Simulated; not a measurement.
# Timings for C4H9Al: LDA, CCSD(T) and more

C4H9Al (SMILES C=[CH][AlH][CH2]C) has 14 atoms, and is taken here as neutral and with spin multiplicity 1. A run at the CCSD(T)/def2-TZVPP level (292 basis functions) needed 3.3 min, on 4 threads of an Arm Neoverse V2. Every run below took under five minutes.

Neighbour distances: Al–C 1.94 to 1.96 Å, C–C 1.34 to 1.53 Å, Al–H 1.59 Å, C–H 1.09 to 1.10 Å. Single points, computed with an electronic-structure code. Hardware for each run: 4 threads of an Arm Neoverse V2.

| Method | Basis | Energy (hartree) | Correlation energy (hartree) | HOMO–LUMO gap (eV) | Dipole (D) | Wall time | Notes |
| --- | --- | --- | --- | --- | --- | --- | --- |
| LDA | def2-TZVPP (292 functions) | −397.73220 | – | 3.81 | – | 1.3 s |  |
| revPBE-D4 | def2-TZVPP (292 functions) | −400.23049 | – | 4.03 | – | 2.1 s |  |
| B97M-V | def2-TZVPP (292 functions) | −400.25506 | – | 4.47 | – | 9.0 s |  |
| r²SCAN-D4 | def2-TZVPP (292 functions) | −400.17571 | – | 4.45 | 0.76 | 4.7 s | also forces |
| HSE06-D4 | def2-TZVPP (292 functions) | −399.97906 | – | 5.30 | – | 3.2 s |  |
| LC-ωPBE | def2-TZVPP (292 functions) | −400.11561 | – | 10.87 | – | 2.8 s |  |
| PBE0-D4 | def2-TZVPP (292 functions) | −399.99583 | – | 6.07 | – | 2.9 s |  |
| PBE-QIDH | def2-TZVPP (292 functions) | −399.87680 | – | – | – | 6.0 s | 9 frozen orbitals |
| MP2 | pcseg-2 (280 functions) | −399.40337 | −0.74850 | – | – | 8.5 s | 9 frozen orbitals; also forces |
| RPA@PBE | def2-TZVPP (292 functions) | −399.92839 | −1.30973 | – | – | 7.0 s | 9 frozen orbitals |
| CCSD(T) | def2-TZVPP (292 functions) | −399.51417 | −0.84606 | – | – | 3.3 min | 9 frozen orbitals |

With matching settings and hardware, PBE-QIDH/def2-TZVPP took about 4.6 times as long as LDA/def2-TZVPP, RPA@PBE/def2-TZVPP about 5.4 times and CCSD(T)/def2-TZVPP about 150 times. No ratio to LDA/def2-TZVPP is drawn for r²SCAN-D4/def2-TZVPP or MP2/pcseg-2, since the runs differ in settings.

The CCSD(T)/def2-TZVPP run was launched with `dft run in.yaml --threads 4 --pin off --events-out ev --progress --plain --max-ram 10444MiB`.

Each time is the wall time of a single run on a shared host, where other jobs can slow it. The times of the program are those of a development build of December 2026. Unless noted, its times include a search for a lower state from other starts. Results belong to these settings; their convergence is not shown here.
